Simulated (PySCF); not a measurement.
# Timings for C11H18Cl2: BHandHLYP and X3LYP

C11H18Cl2 (SMILES C=CC(Cl)(CC)CC(Cl)(C=C)CC) has 31 atoms, and is taken here as neutral and with spin multiplicity 1. An NMR calculation at the X3LYP/6-31G* level (226 basis functions) finished in 53 s in PySCF, on 1 thread of an Intel Xeon 6975P-C (Granite Rapids). Every run below took under a minute.

Neighbour distances: C–Cl 1.80 to 1.82 Å, C–C 1.32 to 1.54 Å, C–H 1.08 to 1.09 Å. NMR calculation, computed with PySCF 2.14.0 (with in-house routines). Settings: 6-31G* (226 functions); density fitting. X3LYP took 53 s on 1 thread of an Intel Xeon 6975P-C (Granite Rapids). Result: mean C shielding 120.4 ppm, mean H shielding 29.43 ppm, HOMO–LUMO gap 6.81 eV.

The geometry is the same as above. Single point, computed with PySCF 2.14.0 (with in-house routines). Settings: 6-31G* (226 functions); density fitting. BHandHLYP took 24 s on 1 thread of an Intel Xeon 6975P-C (Granite Rapids). Result: energy −1350.03623 hartree, HOMO–LUMO gap 9.30 eV, dipole 2.70 D.

Each time is the wall time of a single run on a shared host, where other jobs can slow it. Results belong to these settings; their convergence is not shown here.
